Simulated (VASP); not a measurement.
# What PBE and r²SCAN cost for GdSBr

The system is a slab of composition GdSBr. A run at the r²SCAN level (3 atoms, 6×6×1 k mesh) needed 71 min in VASP, with 1 MPI rank on an Intel Xeon.

Cell: 3 atoms, edges of 4.099, 4.099 and 32.000 Å, angles of 90°, 90° and 120°. Single points with forces, stress and populations, computed with VASP 6.6.1. Settings: a 6×6×1 k mesh; spin-polarised. Each run used 1 MPI rank on an Intel Xeon.

| Method | Basis | Gap (eV) | Largest force (eV/Å) | Net moment (μB) | Wall time | Notes |
| --- | --- | --- | --- | --- | --- | --- |
| PBE-D3(BJ)+U | PAW (Br, Gd, S), 520 eV | 3.52 | 0.015 | 7.00 | 11 min | U = 6 eV on Gd |
| r²SCAN | PAW (Br, Gd, S), 800 eV | 3.49 | 0.064 | 7.00 | 71 min | also fields on a grid |

No cost ratio is given, since the runs differ in settings. The time of r²SCAN includes a first step with PBE, which took 33 min.

Each step of the r²SCAN run was launched with `mpirun -np 1 vasp_std > vasp.out`.

Each time is the wall time of a single run on a shared host, where other jobs can slow it. Gaps lie between the cell's highest filled and lowest empty level on the k mesh. The results hold for the settings shown, and need not be converged.
